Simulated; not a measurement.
ZnSiH4Cl2: results and run times by method

ZnSiH4Cl2 has 8 atoms, and is taken here as neutral and with spin multiplicity 1. A run at the CCSD(T)/def2-TZVPP level (246 basis functions) took 71 s, on 8 threads of an Arm Neoverse V2. Every run below took under five minutes.

Neighbour distances: Zn–Cl 2.10 Å, Si–H 1.48 to 1.51 Å. No bond of normal length joins ZnCl2 and SiH4, which come within 2.16 Å. The geometry need not be a minimum. Single points, run with an electronic-structure code. Each one ran with 8 threads of an Arm Neoverse V2.

Method     Basis                       Energy (hartree)  Correlation energy (hartree)  HOMO–LUMO gap (eV)  Wall time  Notes
LDA        def2-TZVPP (246 functions)  −2984.75071       –                             –                   0.85 s
PBE-D4     def2-TZVPP (246 functions)  −2991.02305       –                             –                   1.3 s
B97M-V     def2-TZVPP (246 functions)  −2991.15693       –                             –                   5.5 s
r²SCAN-D4  def2-TZVPP (246 functions)  −2991.72388       –                             –                   2.9 s
HF         STO-3G (49 functions)       −2954.45444       –                             –                   0.40 s
B3LYP-D4   def2-TZVPP (246 functions)  −2991.94325       –                             –                   1.9 s
PBE0-D4    def2-TZVPP (246 functions)  −2991.15130       –                             7.47                2.5 s
ωB97M-V    def2-TZVPP (246 functions)  −2991.64843       –                             –                   5.5 s
PBE-QIDH   def2-TZVPP (246 functions)  −2990.65159       –                             –                   3.3 s      24 frozen orbitals
MP2        def2-QZVPP (430 functions)  −2989.39226       −1.10451                      –                   9.0 s      24 frozen orbitals
RPA@PBE    def2-TZVPP (246 functions)  −2989.67357       −1.54712                      –                   2.8 s      24 frozen orbitals
CCSD(T)    def2-TZVPP (246 functions)  −2989.27540       −1.06583                      –                   71 s       24 frozen orbitals

On like hardware and at like settings, PBE-QIDH/def2-TZVPP took about 2.5 times as long as PBE-D4/def2-TZVPP, RPA@PBE/def2-TZVPP about 2.2 times and CCSD(T)/def2-TZVPP about 55 times. No ratio to PBE-D4/def2-TZVPP is drawn for MP2/def2-QZVPP, since the runs differ in settings.

The CCSD(T)/def2-TZVPP run was launched with:
    dft run in.yaml --threads 8 --pin off --events-out ev --progress --plain --max-ram 19148MiB

Each time is the wall time of a single run on a shared host, where other jobs can slow it. The times of the program are those of a development build of December 2026. Unless noted, its times include a search for a lower state from other starts. The results hold for the settings shown, and need not be converged.
